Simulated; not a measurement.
# How long does CCSD(T) take for Si2N2H8O3?

Si2N2H8O3 (SMILES N[SiH](O)[Si](N)(O)O) has 15 atoms, and is taken here as neutral and with spin multiplicity 1. A run at the CCSD(T)/def2-TZVPP level (351 basis functions) finished in 8.0 s, on one NVIDIA H100 GPU and 2 threads of an AMD EPYC 7R13 (Zen 3). Every run below took under ten seconds.

Neighbour distances include: Si–Si 2.34 Å, Si–O 1.65 to 1.66 Å, Si–N 1.71 to 1.72 Å, Si–H 1.49 Å. Single points, computed with an electronic-structure code. Each one ran with one NVIDIA H100 GPU and 2 threads of an AMD EPYC 7R13 (Zen 3).

| Method | Basis | Energy (hartree) | Correlation energy (hartree) | HOMO–LUMO gap (eV) | Dipole (D) | Wall time | Notes |
| --- | --- | --- | --- | --- | --- | --- | --- |
| PBE-D4 | def2-TZVPP (351 functions) | −918.71738 | – | 5.09 | 0.99 | 2.4 s | also forces |
| r²SCAN-D4 | def2-TZVPP (351 functions) | −919.16460 | – | 5.76 | 1.02 | 2.7 s | also forces |
| PBE0-D4 | def2-TZVPP (351 functions) | −918.78013 | – | 7.25 | – | 2.4 s |  |
| ωB97M-V | def2-TZVPP (351 functions) | −919.23521 | – | 11.02 | 1.00 | 3.2 s | also forces |
| ωB97X-V | def2-TZVPP (351 functions) | −919.17790 | – | 11.57 | – | 2.9 s |  |
| B2PLYP | def2-TZVPP (351 functions) | −918.91495 | – | – | – | 2.6 s | 15 frozen orbitals |
| MP2 | def2-QZVPP (665 functions) | −917.95863 | −1.49719 | – | – | 3.9 s | 15 frozen orbitals |
| CCSD(T) | def2-TZVPP (351 functions) | −917.90172 | −1.47601 | – | – | 8.0 s | 15 frozen orbitals |

No ratio to PBE-D4/def2-TZVPP is drawn for the higher levels, because of different settings or a GPU on a shared host.

The CCSD(T)/def2-TZVPP run was launched with `dft run in.yaml --threads 2 --pin off --events-out ev --progress --plain --max-ram 22528MiB --backend cuda --devices 0, --max-vram 18GiB`.

Each time is the wall time of a single run on a host shared with other jobs, which makes it rough. Other jobs may have used the GPU too. The program was a development build of December 2026, and later builds may differ in speed. Unless noted, its times include a search for a lower state from other starts. Results belong to these settings; their convergence is not shown here.
